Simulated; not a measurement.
# What HF and r²SCAN cost for C5H9N

C5H9N has 15 atoms, and is taken here as neutral and with spin multiplicity 1. A run at the r²SCAN-D4/def2-SVP level (129 basis functions) took 2.0 s, on 2 threads of an Intel Xeon Platinum 8375C (Ice Lake). Every run below took under ten seconds.

Neighbour distances: C–N 1.42 Å, C–C 1.54 to 1.86 Å, N–H 1.01 Å, C–H 1.08 to 1.09 Å. Single points, run with an electronic-structure code. Each one ran with 2 threads of an Intel Xeon Platinum 8375C (Ice Lake).

| Method | Basis | Energy (hartree) | HOMO–LUMO gap (eV) | Wall time | Notes |
| --- | --- | --- | --- | --- | --- |
| r²SCAN-D4 | def2-SVP (129 functions) | −250.28304 | 7.27 | 2.0 s | no search from other starts |
| HF | STO-3G (39 functions) | −245.93323 | – | 0.28 s |  |

No ratio is drawn from the two times, since the runs differ in settings.

The r²SCAN-D4/def2-SVP run was launched with `dft run input.yaml --threads 2 --pin off --max-ram 5220MiB --events-out events.jsonl --progress --plain --runs-dir runs`.

Times are wall-clock times, each measured once on a shared host, where other jobs can slow it. The program was a development build of December 2026, and later builds may differ in speed. Unless noted, its times include a search for a lower state from other starts. The results hold for the settings shown, and need not be converged.
